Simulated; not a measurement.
# How long does r²SCAN take for C2H6B2FLi?

C2H6B2FLi has 12 atoms, and is taken here as neutral and with spin multiplicity 1. A run at the r²SCAN-D4/def2-SVP level (109 basis functions) needed 1.7 s, on 2 threads of an Intel Xeon at 2.7 GHz. Every run below took under ten seconds.

Neighbour distances include: B–F 1.43 Å, C–C 1.53 Å, Li–F 1.71 Å, B–C 1.47 to 1.70 Å. Single points, run with an electronic-structure code. Each one ran with 2 threads of an Intel Xeon at 2.7 GHz.

| Method | Basis | Energy (hartree) | Wall time | Notes |
| --- | --- | --- | --- | --- |
| r²SCAN-D4 | def2-SVP (109 functions) | −236.65044 | 1.7 s | no search from other starts |
| HF | STO-3G (36 functions) | −232.49504 | 0.25 s |  |

No ratio is drawn from the two times, since the runs differ in settings.

The r²SCAN-D4/def2-SVP run was launched with `dft run input.yaml --threads 2 --pin off --max-ram 4350MiB --events-out events.jsonl --progress --plain --runs-dir runs`.

Each time is the wall time of a single run on a host shared with other jobs, which makes it rough. The program was a development build of December 2026, and later builds may differ in speed. Unless noted, its times include a search for a lower state from other starts. The results hold for the settings shown, and need not be converged.
